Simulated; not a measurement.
# Timings for LiSiNHTe: HF and r²SCAN

LiSiNHTe (SMILES [LiH]1[Si]2[N][Te]12) has 5 atoms, and is taken here as neutral and with spin multiplicity 2. A run at the r²SCAN-D4/def2-SVP level (72 basis functions) needed 5.7 s, on 1 thread of an Arm Neoverse V1. Every run below took under ten seconds.

Neighbour distances include: Si–Te 2.59 Å, N–Te 2.04 Å, Li–Te 2.69 Å, Si–N 1.67 Å. Single points, run with an electronic-structure code. Settings: unrestricted. Each one ran with 1 thread of an Arm Neoverse V1.
- r²SCAN-D4 (def2-SVP, 72 functions; no search from other starts; core potential): 5.7 s; energy −620.17986 hartree
- HF (STO-3G, 47 functions): 5.1 s; energy −6894.34520 hartree

No cost ratio is given, since the runs differ in settings.

The r²SCAN-D4/def2-SVP run was launched with `dft run input.yaml --threads 1 --pin off --max-ram 2610MiB --events-out events.jsonl --progress --plain --runs-dir runs`.

Each time is the wall time of a single run on a host shared with other jobs, which makes it rough. The program was a development build of December 2026, and later builds may differ in speed. Unless noted, its times include a search for a lower state from other starts. The results hold for the settings shown, and need not be converged.
